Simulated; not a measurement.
# AlSiNH5F: results and run times by method

AlSiNH5F (SMILES [NH2][Al]([F])[SiH3]) has 9 atoms, and is taken here as neutral and with spin multiplicity 1. A run at the CCSD(T)/def2-TZVPP level (216 basis functions) needed 92 s, on 2 threads of an Arm Neoverse V2.

Neighbour distances include: Al–Si 2.44 Å, Al–F 1.65 Å, Al–N 1.76 Å, Si–H 1.49 Å. Single points, run with an electronic-structure code. Each run used 2 threads of an Arm Neoverse V2.

| Method | Basis | Energy (hartree) | Correlation energy (hartree) | HOMO–LUMO gap (eV) | Dipole (D) | Wall time | Notes |
| --- | --- | --- | --- | --- | --- | --- | --- |
| LDA | def2-TZVPP (216 functions) | −686.39376 | – | 4.78 | – | 1.5 s |  |
| revPBE-D4 | def2-TZVPP (216 functions) | −689.57362 | – | 4.78 | – | 2.6 s |  |
| B97M-V | def2-TZVPP (216 functions) | −689.54874 | – | 5.11 | – | 12 s |  |
| r²SCAN-D4 | def2-TZVPP (216 functions) | −689.60266 | – | 5.28 | 2.12 | 6.5 s | also forces |
| HSE06-D4 | def2-TZVPP (216 functions) | −689.31198 | – | 6.13 | – | 4.0 s |  |
| PBE0-D4 | def2-TZVPP (216 functions) | −689.33229 | – | 6.91 | – | 3.3 s |  |
| r²SCAN0-D4 | def2-TZVPP (216 functions) | −689.57377 | – | 7.25 | – | 7.0 s |  |
| PBE-QIDH | def2-TZVPP (216 functions) | −689.13716 | – | – | – | 6.5 s | 12 frozen orbitals |
| MP2 | def2-QZVPP (404 functions) | −688.60919 | −0.72558 | – | – | 22 s | 12 frozen orbitals |
| RPA@PBE | def2-TZVPP (216 functions) | −688.92158 | −1.11553 | – | – | 6.5 s | 12 frozen orbitals |
| CCSD(T) | def2-TZVPP (216 functions) | −688.58928 | −0.72993 | – | – | 92 s | 12 frozen orbitals |

With matching settings and hardware, PBE-QIDH/def2-TZVPP took about 4.3 times as long as LDA/def2-TZVPP, RPA@PBE/def2-TZVPP about 4.3 times and CCSD(T)/def2-TZVPP about 61 times. No ratio to LDA/def2-TZVPP is drawn for r²SCAN-D4/def2-TZVPP or MP2/def2-QZVPP, since the runs differ in settings.

The CCSD(T)/def2-TZVPP run was launched with `dft run in.yaml --threads 2 --pin off --events-out ev --progress --plain --max-ram 4352MiB`.

Each time is the wall time of a single run on a shared host, where other jobs can slow it. The program was a development build of December 2026, and later builds may differ in speed. Unless noted, its times include a search for a lower state from other starts. Results belong to these settings; their convergence is not shown here.
